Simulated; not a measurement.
The cost of calculations on CHFINaSi

CHFINaSi has 6 atoms, and is taken here as neutral and with spin multiplicity 1. A run at the r²SCAN-D4/def2-SVP level (92 basis functions) finished in 4.5 s, on 1 thread of an Arm Neoverse V1.

Neighbour distances include: Na–I 3.02 Å, C–I 2.31 Å, Si–F 1.63 Å, Si–C 1.76 Å. Single points, computed with an electronic-structure code. Each one ran with 1 thread of an Arm Neoverse V1.

Method     Basis                    Energy (hartree)  Wall time  Notes
r²SCAN-D4  def2-SVP (92 functions)  −887.75897        4.5 s      no search from other starts; core potential
HF         STO-3G (56 functions)    −7432.05290       0.80 s

No cost ratio is given, since the runs differ in settings.

The r²SCAN-D4/def2-SVP run was launched with:
    dft run input.yaml --threads 1 --pin off --max-ram 2610MiB --events-out events.jsonl --progress --plain --runs-dir runs

Times are wall-clock times, each measured once on a host shared with other jobs, which makes it rough. The program was a development build of December 2026, and later builds may differ in speed. Unless noted, its times include a search for a lower state from other starts. The results hold for the settings shown, and need not be converged.
